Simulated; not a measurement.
# How long does PBE0 take for BNH3Cl3?

BNH3Cl3 has 8 atoms, and is taken here as neutral and with spin multiplicity 3, which need not be its ground state. A run at the PBE0-D4/def2-TZVP level (191 basis functions) finished in 7.0 s, on 4 threads of an Arm Neoverse V1.

Neighbour distances: B–Cl 1.83 Å, B–N 1.62 Å, N–H 1.02 Å. Single points, computed with an electronic-structure code. Settings: def2-TZVP (191 functions); unrestricted; no search from other starts. Hardware for each run: 4 threads of an Arm Neoverse V1.
- PBE-D4 (started from an earlier run): 3.7 s; energy −1461.34228 hartree
- r²SCAN-D4 (started from an earlier run): 9.0 s; energy −1461.85892 hartree
- PBE0-D4: 7.0 s; energy −1461.43908 hartree

No ratio to PBE-D4 is drawn for r²SCAN-D4 or PBE0-D4, because of different settings or a start from an earlier run.

The PBE0-D4 run was launched with `dft run in.yaml --threads 4 --pin off --events-out ev --progress --plain --max-ram 3916MiB`.

Each time is the wall time of a single run on a host shared with other jobs, which makes it rough. The times of the program are those of a development build of December 2026. The results hold for the settings shown, and need not be converged.
